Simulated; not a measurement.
# C5H6ClNO: results and run times by method

C5H6ClNO (SMILES COc1ccc(Cl)[nH]1) has 14 atoms, and is taken here as neutral and with spin multiplicity 1. A run at the CCSD(T)/def2-SVP level (146 basis functions) finished in 74 s, on 2 threads of an Arm Neoverse V2.

Neighbour distances include: C–Cl 1.73 Å, C–O 1.35 to 1.41 Å, C–N 1.37 to 1.38 Å, C–C 1.37 to 1.44 Å. Single points, computed with an electronic-structure code. Each run used 2 threads of an Arm Neoverse V2.
- MP2 (def2-TZVPP, 343 functions; 12 frozen orbitals): 21 s; energy −783.17271 hartree, correlation energy −1.43078 hartree
- CCSD(T) (def2-SVP, 146 functions; 12 frozen orbitals): 74 s; energy −782.45477 hartree, correlation energy −1.23572 hartree

No ratio is drawn from the two times, since the runs differ in settings.

Another geometry was used too. Neighbour distances include: C–Cl 1.71 Å, C–O 1.36 to 1.41 Å, C–N 1.36 to 1.37 Å, C–C 1.36 to 1.42 Å. Single point, run with an electronic-structure code. Settings: def2-SVP (146 functions); no search from other starts. r²SCAN-D4 took 4.2 s on 2 threads of an Arm Neoverse V2. Result: energy −783.69982 hartree, HOMO–LUMO gap 5.16 eV.

The CCSD(T)/def2-SVP run was launched with `dft run input.yaml --threads 2 --pin off --max-ram 5220MiB --events-out events.jsonl --progress --plain --runs-dir runs`.

Times are wall-clock times, each measured once on a host shared with other jobs, which makes it rough. The program was a development build of December 2026, and later builds may differ in speed. Unless noted, its times include a search for a lower state from other starts. Results belong to these settings; their convergence is not shown here.
